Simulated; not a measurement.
# How long does CCSD(T) take for C3H6Si?

C3H6Si (SMILES [SiH3]C1=CC1) has 10 atoms, and is taken here as neutral and with spin multiplicity 1. A run at the CCSD(T)/def2-TZVPP level (219 basis functions) needed 81 s, on 2 threads of an Arm Neoverse V1. Every run below took under five minutes.

Neighbour distances: Si–C 1.83 Å, C–C 1.30 to 1.52 Å, Si–H 1.49 Å, C–H 1.08 to 1.09 Å. Single points, computed with an electronic-structure code. Each run used 2 threads of an Arm Neoverse V1.

| Method | Basis | Energy (hartree) | Correlation energy (hartree) | HOMO–LUMO gap (eV) | Dipole (D) | Wall time | Notes |
| --- | --- | --- | --- | --- | --- | --- | --- |
| BLYP-D4 | def2-TZVPP (219 functions) | −407.32821 | – | 4.63 | – | 2.6 s |  |
| revPBE-D4 | def2-TZVPP (219 functions) | −407.30555 | – | 4.66 | – | 2.6 s |  |
| B97M-V | def2-TZVPP (219 functions) | −407.30735 | – | 5.08 | – | 11 s |  |
| r²SCAN-D4 | def2-TZVPP (219 functions) | −407.27523 | – | 5.00 | 0.59 | 6.0 s | also forces |
| HSE06-D4 | def2-TZVPP (219 functions) | −407.09709 | – | 5.96 | – | 3.8 s |  |
| PBE0-D4 | def2-TZVPP (219 functions) | −407.11154 | – | 6.74 | – | 3.5 s |  |
| r²SCANh-D4 | def2-TZVPP (219 functions) | −407.26884 | – | 5.79 | – | 6.0 s |  |
| B2PLYP | def2-TZVPP (219 functions) | −407.14346 | – | – | – | 6.0 s | 8 frozen orbitals |
| MP2 | def2-QZVPP (421 functions) | −406.64876 | −0.64636 | – | – | 27 s | 8 frozen orbitals |
| RPA@PBE | def2-TZVPP (219 functions) | −406.98610 | −1.04091 | – | – | 6.0 s | 8 frozen orbitals |
| CCSD(T) | def2-TZVPP (219 functions) | −406.66405 | −0.67578 | – | – | 81 s | 8 frozen orbitals |

On like hardware and at like settings, B2PLYP/def2-TZVPP took about 2.3 times as long as BLYP-D4/def2-TZVPP, RPA@PBE/def2-TZVPP about 2.3 times and CCSD(T)/def2-TZVPP about 31 times. No ratio to BLYP-D4/def2-TZVPP is drawn for r²SCAN-D4/def2-TZVPP or MP2/def2-QZVPP, since the runs differ in settings.

The CCSD(T)/def2-TZVPP run was launched with `dft run in.yaml --threads 2 --pin off --events-out ev --progress --plain --max-ram 4352MiB`.

Each time is the wall time of a single run on a shared host, where other jobs can slow it. The times of the program are those of a development build of December 2026. Unless noted, its times include a search for a lower state from other starts. The results hold for the settings shown, and need not be converged.
